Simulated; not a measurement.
How long does CCSD(T) take for CH4GaIn?

CH4GaIn (SMILES [GaH2][CH2][In]) has 7 atoms, and is taken here as neutral and with spin multiplicity 1. A run at the CCSD(T)/def2-TZVP level (153 basis functions) needed 48 s, on 2 threads of an Arm Neoverse V1. Every run below took under a minute.

Neighbour distances: In–C 2.28 Å, Ga–C 1.93 Å, Ga–H 1.58 Å, C–H 1.11 Å. Single points, computed with an electronic-structure code. Settings: core potential. Hardware for each run: 2 threads of an Arm Neoverse V1.

Method   Basis                       Energy (hartree)  Correlation energy (hartree)  HOMO–LUMO gap (eV)  Dipole (D)  Wall time  Notes
PBE0     def2-TZVPD (183 functions)  −2155.19256       –                             3.90                2.12        6.6 s      also forces
CCSD(T)  def2-TZVP (153 functions)   −2153.35944       −0.70822                      –                   –           48 s       14 frozen orbitals

No ratio is drawn from the two times, since the runs differ in settings.

Another geometry was used too. Neighbour distances: In–C 2.37 Å, Ga–C 2.00 Å, Ga–H 1.60 Å, C–H 1.11 Å. Single point, computed with an electronic-structure code. Settings: def2-SVP (92 functions); no search from other starts; core potential. r²SCAN-D4 took 1.8 s on 2 threads of an Arm Neoverse V1. Result: energy −2155.22856 hartree.

The CCSD(T)/def2-TZVP run was launched with:
    dft run input.yaml --threads 2 --pin off --max-ram 4350MiB --events-out events.jsonl --progress --plain --runs-dir runs

Each time is the wall time of a single run on a host shared with other jobs, which makes it rough. The program was a development build of December 2026, and later builds may differ in speed. Unless noted, its times include a search for a lower state from other starts. Results belong to these settings; their convergence is not shown here.
